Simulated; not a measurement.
# What PBE and CCSDT(Q) cost for GaH2O

GaH2O has 4 atoms, and is taken here with a charge of +1 and with spin multiplicity 3, which need not be its ground state. A run at the CCSDT(Q)/cc-pVTZ level (101 basis functions) needed 25 s, on one NVIDIA H100 GPU and 2 threads of an AMD EPYC 7R13 (Zen 3). Every run below took under five minutes.

Neighbour distances: Ga–O 1.93 Å, Ga–H 1.76 Å, O–H 0.97 Å. Single points, computed with an electronic-structure code.

| Method | Basis | Energy (hartree) | Correlation energy (hartree) | Wall time | Hardware | Notes |
| --- | --- | --- | --- | --- | --- | --- |
| PBE | cc-pVTZ (101 functions) | −2000.56962 | – | 2.2 s | 1 × NVIDIA H100 + 2 threads, AMD EPYC 7R13 (Zen 3) | unrestricted |
| r²SCAN | cc-pVTZ (101 functions) | −2000.89392 | – | 3.5 s | 1 × NVIDIA H100 + 2 threads, AMD EPYC 7R13 (Zen 3) | unrestricted; also forces |
| HF | cc-pVTZ (101 functions) | −1998.98793 | – | 6.0 s | 1 thread, AMD EPYC 7R13 (Zen 3) | unrestricted |
| B3LYP | cc-pVTZ (101 functions) | −2000.99213 | – | 2.6 s | 1 × NVIDIA H100 + 2 threads, AMD EPYC 7R13 (Zen 3) | unrestricted |
| r²SCANh | cc-pVTZ (101 functions) | −2000.87768 | – | 2.3 s | 1 × NVIDIA H100 + 2 threads, AMD EPYC 7R13 (Zen 3) | unrestricted |
| ωB97M-V | cc-pVTZ (101 functions) | −2000.80288 | – | 6.0 s | 1 × NVIDIA H100 + 2 threads, AMD EPYC 7R13 (Zen 3) | unrestricted; also forces |
| B2PLYP | cc-pVTZ (101 functions) | −2000.47716 | – | 3.8 s | 1 × NVIDIA H100 + 2 threads, AMD EPYC 7R13 (Zen 3) | 15 frozen orbitals; unrestricted |
| RPA@PBE | cc-pVTZ (101 functions) | −1999.42102 | −0.48195 | 4.4 s | 1 × NVIDIA H100 + 2 threads, AMD EPYC 7R13 (Zen 3) | 15 frozen orbitals; unrestricted |
| CCSD(T) | cc-pVDZ (51 functions) | −1999.12161 | −0.23146 | 1.5 s | 1 thread, Intel Xeon Platinum 8375C (Ice Lake) | 15 frozen orbitals; unrestricted; no search from other starts |
| CCSDT | 6-31G* (54 functions) | −1998.84526 | −0.22943 | 67 s | 1 thread, Intel Xeon Platinum 8375C (Ice Lake) | 15 frozen orbitals; restricted open-shell |
| CCSDT(Q) | cc-pVTZ (101 functions) | −1999.28154 | −0.29358 | 25 s | 1 × NVIDIA H100 + 2 threads, AMD EPYC 7R13 (Zen 3) | 15 frozen orbitals; unrestricted |

No ratio to PBE/cc-pVTZ is drawn for the higher levels, because of different hardware or settings or searches for a lower state. The T1 diagnostic reaches 0.083, so coupled cluster is less dependable here than usual.

The CCSDT(Q)/cc-pVTZ run was launched with `dft run in.yaml --threads 2 --pin off --events-out ev --progress --plain --max-ram 16896MiB --backend cuda --devices 0, --max-vram 18GiB`.

Each time is the wall time of a single run on a shared host, where other jobs can slow it. Other jobs may have used the GPU too. The program was a development build of December 2026, and later builds may differ in speed. Unless noted, its times include a search for a lower state from other starts. The results hold for the settings shown, and need not be converged.
